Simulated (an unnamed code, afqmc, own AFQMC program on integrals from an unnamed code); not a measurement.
# Timings for HfH2O2Cl: PBE and more

HfH2O2Cl has 6 atoms, and is taken here as neutral and with spin multiplicity 2. A run at the AFQMC/CISD/def2-TZVP level (151 basis functions) finished in afqmc, on one NVIDIA H100 GPU and 4 threads of an AMD EPYC 7R13 (Zen 3), building on an earlier run.

Neighbour distances: Hf–Cl 2.38 Å, Hf–O 1.91 Å, O–H 0.96 Å. Single points, run with the unnamed code. Settings: unrestricted; core potential.

| Method | Basis | Energy (hartree) | Correlation energy (hartree) | Wall time | Hardware | Notes |
| --- | --- | --- | --- | --- | --- | --- |
| PBE | def2-TZVP (151 functions) | −659.81259 | – | 2.6 s | 2 threads, AMD EPYC 7R13 (Zen 3) |  |
| r²SCAN | def2-TZVP (151 functions) | −660.06262 | – | 6.0 s | 2 threads, AMD EPYC 7R13 (Zen 3) |  |
| B3LYP | def2-TZVP (151 functions) | −660.17373 | – | 3.5 s | 2 threads, AMD EPYC 7R13 (Zen 3) |  |
| PBE0 | def2-TZVP (151 functions) | −659.81266 | – | 3.0 s | 2 threads, AMD EPYC 7R13 (Zen 3) |  |
| ωB97M-V | def2-TZVP (151 functions) | −659.99263 | – | 13 s | 2 threads, AMD EPYC 7R13 (Zen 3) |  |
| B2PLYP | def2-TZVP (151 functions) | −659.74498 | – | 5.5 s | 2 threads, AMD EPYC 7R13 (Zen 3) | 11 frozen orbitals |
| CCSD(T) | def2-TZVPP (188 functions) | −658.98192 | −0.81707 | 6.0 s | 1 × NVIDIA H100 + 2 threads, AMD EPYC 7R13 (Zen 3) | 11 frozen orbitals |
| CCSD(T) | def2-QZVPP (325 functions) | −659.06585 | −0.88036 | 20 s | 1 × NVIDIA H100 + 2 threads, AMD EPYC 7R13 (Zen 3) | 11 frozen orbitals |

No ratio to PBE/def2-TZVP is drawn for the higher levels, because of different hardware or settings or searches for a lower state.

The geometry is the same as above. Single point, run with afqmc (an in-house AFQMC program). Settings: def2-TZVP (151 functions); unrestricted; 25 correlated electrons; integrals made beforehand. AFQMC/CISD (phaseless, with the CISD trial state; statistical error 0.66 millihartree) result: energy −658.96011 hartree.

The AFQMC/CISD/def2-TZVP run was launched with `afqmc ham --method phaseless --trial cisd --walkers 400 --populations 10 --least-time 60 --time-step 0.005 --steps-per-block 50 --equilibration-blocks 40 --max-blocks 4000 --target-error 0.0003 --factor-cut 1e-05 --start spin_pure --seed 6213 --release-times 0.24,0.48,0.8,1.2 --release-step 0.04 --release-every 5 --taylor-order 6`.

Each time is the wall time of a single run on a shared host, where other jobs can slow it. Other jobs may have used the GPU too. The times of the unnamed code are those of a development build of December 2026. Unless noted, its times include a search for a lower state from other starts. Results belong to these settings; their convergence is not shown here.
